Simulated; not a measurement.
# The cost of calculations on W31HS64

The system is a supercell of composition W31HS64 with a charge of −2 per cell. A run at the HSE06 level (96 atoms, 1×1×1 shifted k mesh) took 2.4 min, on one NVIDIA H100 GPU and 4 threads of an AMD EPYC 7R13 (Zen 3), building on an earlier run. Every run below took under five minutes.

Cell: 96 atoms, edges of 12.508, 12.508 and 12.165 Å, angles of 90°, 90° and 120°, 17.17 Å³ per atom. Single points with forces, run with an electronic-structure code. Settings: spin-polarised; total moment held. Hardware for each run: one NVIDIA H100 GPU and 4 threads of an AMD EPYC 7R13 (Zen 3).

| Method | Basis | k mesh | Gap (eV) | Largest force (eV/Å) | Net moment (μB) | Wall time | Notes |
| --- | --- | --- | --- | --- | --- | --- | --- |
| PBE | PAW (an earlier set), 420 eV | 2×2×2 shifted | 0.20 | 0.131 | 1.00 | 47 s | started from an earlier run; also populations, field gradients and analysis of states |
| r²SCAN | PAW (an earlier set), 500 eV | 1×1×1 shifted | 0.34 | 0.314 | 1.00 | 12 s |  |
| HSE06 | PAW (an earlier set), 420 eV | 1×1×1 shifted | – | 0.541 | – | 2.4 min | started from an earlier run; also populations, field gradients and analysis of states |

No ratio to PBE is drawn for r²SCAN or HSE06, since the runs differ in settings. At one k point in this cell, the results of HSE06 may be off.

Each time is the wall time of a single run on a shared host, where other jobs can slow it. Other jobs may have used the GPU too. The program was a development build of December 2026, and later builds may differ in speed. With spin, its times can include a search for a lower state. Gaps lie between the cell's highest filled and lowest empty level on the k mesh. Results belong to these settings; their convergence is not shown here.
